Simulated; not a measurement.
# How long does ωB97M-V take for C2HBrF2O?

C2HBrF2O has 7 atoms, and is taken here with a charge of +1 and with spin multiplicity 2. A run at the ωB97M-V/def2-SVP level (107 basis functions) finished in 34 s, on 4 threads of an Arm Neoverse V1.

Neighbour distances include: C–Br 1.95 Å, C–F 1.32 to 1.34 Å, C–O 1.19 Å, C–C 1.53 Å. Single points, computed with an electronic-structure code. Settings: unrestricted. Each one ran with 4 threads of an Arm Neoverse V1.
- wPBEh (aug-cc-pVDZ, 160 functions; also forces): 16 s; energy −2924.83846 hartree
- ωB97M-V (def2-SVP, 107 functions): 34 s; energy −2924.62929 hartree

No cost ratio is given, since the runs differ in settings.

The ωB97M-V/def2-SVP run was launched with `dft run in.yaml --threads 4 --pin off --events-out ev --progress --plain --max-ram 10444MiB`.

Each time is the wall time of a single run on a shared host, where other jobs can slow it. The times of the program are those of a development build of December 2026. Unless noted, its times include a search for a lower state from other starts. The results hold for the settings shown, and need not be converged.
